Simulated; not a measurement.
# C2H5BN at 5 levels of theory: results, times and hardware

C2H5BN has 9 atoms, and is taken here with a charge of −1 and with spin multiplicity 1. A run at the B3LYP-D4/def2-TZVPPD level (233 basis functions) took 4.1 s, on 2 threads of an Arm Neoverse V1. Every run below took under a minute.

Neighbour distances: C–N 1.42 Å, B–N 1.31 Å, B–C 1.44 Å, C–H 1.09 to 1.11 Å. Single points, run with an electronic-structure code. Settings: def2-TZVPPD (233 functions). Hardware for each run: 2 threads of an Arm Neoverse V1.

| Method | Energy (hartree) | HOMO–LUMO gap (eV) | Wall time |
| --- | --- | --- | --- |
| PBE-D4 | −158.67362 | – | 3.2 s |
| r²SCAN-D4 | −158.78498 | – | 5.5 s |
| B3LYP-D4 | −158.90840 | – | 4.1 s |
| PBE0-D4 | −158.68679 | 3.54 | 3.7 s |
| ωB97M-V | −158.80764 | – | 15 s |

With matching settings and hardware, r²SCAN-D4 took about 1.7 times as long as PBE-D4, and ωB97M-V about 4.7 times. The highest filled level lies above zero in at least one run, where the extra charge is then held only by the finite basis.

The B3LYP-D4 run was launched with `dft run in.yaml --threads 2 --pin off --events-out ev --progress --plain --max-ram 4352MiB`.

Times are wall-clock times, each measured once on a host shared with other jobs, which makes it rough. The program was a development build of December 2026, and later builds may differ in speed. Unless noted, its times include a search for a lower state from other starts. The results hold for the settings shown, and need not be converged.
